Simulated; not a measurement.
Consider AlN.

The calculation's input:

```
crystal:
  lattice:
    - [3.14399832, 0.0, 0.0]
    - [-1.57199916, 2.72278242, 0.0]
    - [0.0, 0.0, 5.046]
  atoms:
    - { symbol: "N", position: [0.66666667, 0.33333333, 0.381] }
    - { symbol: "N", position: [0.33333333, 0.66666667, 0.881] }
    - { symbol: Al, position: [0.66666667, 0.33333333, 0.0] }
    - { symbol: Al, position: [0.33333333, 0.66666667, 0.5] }
hamiltonian:
  xc: pbe
  pseudopotentials: { kind: paw }
basis:
  ecutwfc: 420
kpoints:
  mp_grid: { grid: [7, 7, 4] }
scf:
  occupations: { method: fermi_dirac, width: 0.15 }
  lower_state_search: "off"
  max_iter: 70
output:
  forces: true
  stress: true
```

Run with:

```sh
dft run input.yaml --threads 1 --pin off --max-ram 2560MiB --backend cpu --events-out ev --progress --plain --runs-dir out
```

Below, planes, directions and counts refer to the conventional cell (a = 3.14 Å, b = 3.14 Å, c = 5.05 Å, α = 90.00°, β = 90.00°, γ = 120.00°).

Space group P6₃mc; computed pressure about −3 GPa in this cell.

The calculation used DFT, PBE, PAW, plane waves, scalar-relativistic.

Question: What will maps of the valence pseudo-density and electron localisation function show?

Answer: Al–N (1.91 Å): ρ is about 0.66 e/Å³ halfway; the ELF peaks at about 0.90 between the atoms, as expected for a polar covalent bond.

[The picture that belongs here is missing.]

Computed valence pseudo-density and electron localisation function on the (110) plane of the conventional cell, in this order. 

Core electrons are frozen (PAW), so the fields are smoothed inside the atomic spheres.
